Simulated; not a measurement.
# Zr16AsO31: results and run times by method

The system is a supercell of composition Zr16AsO31 with a charge of −1 per cell. A run at the r²SCAN level (48 atoms, 3×3×3 k mesh) needed 3.5 min, on 4 threads of an Arm Neoverse V2.

Starting cell: 48 atoms, edges of 9.556, 8.561 and 9.556 Å, angles of 110.9°, 113.7° and 108.2°, 11.81 Å³ per atom. Relaxation of the atoms, run with an electronic-structure code. Further output: populations and field gradients. Settings: plane waves to 420 eV with PAW; a 3×3×3 k mesh; no spin polarisation. PBE took 9.0 min on 4 threads of an Arm Neoverse V2. Result: gap 1.87 eV.

Cell: 48 atoms, edges of 9.556, 8.561 and 9.556 Å, angles of 110.9°, 113.7° and 108.2°, 11.81 Å³ per atom. Its atoms' positions may differ from those above. Single point with forces, stress, populations and field gradients, run with an electronic-structure code. Settings: plane waves to 500 eV with PAW; a 3×3×3 k mesh; no spin polarisation. r²SCAN took 3.5 min on 4 threads of an Arm Neoverse V2. Result: gap 2.19 eV, largest force 0.159 eV/Å.

The r²SCAN run was launched with `dft run input.yaml --threads 4 --pin off --max-ram 8192MiB --backend cpu --events-out ev --progress --plain --runs-dir out`.

Times are wall-clock times, each measured once on a host shared with other jobs, which makes it rough. The times of the program are those of a development build of December 2026. Gaps lie between the cell's highest filled and lowest empty level on the k mesh. Results belong to these settings; their convergence is not shown here.
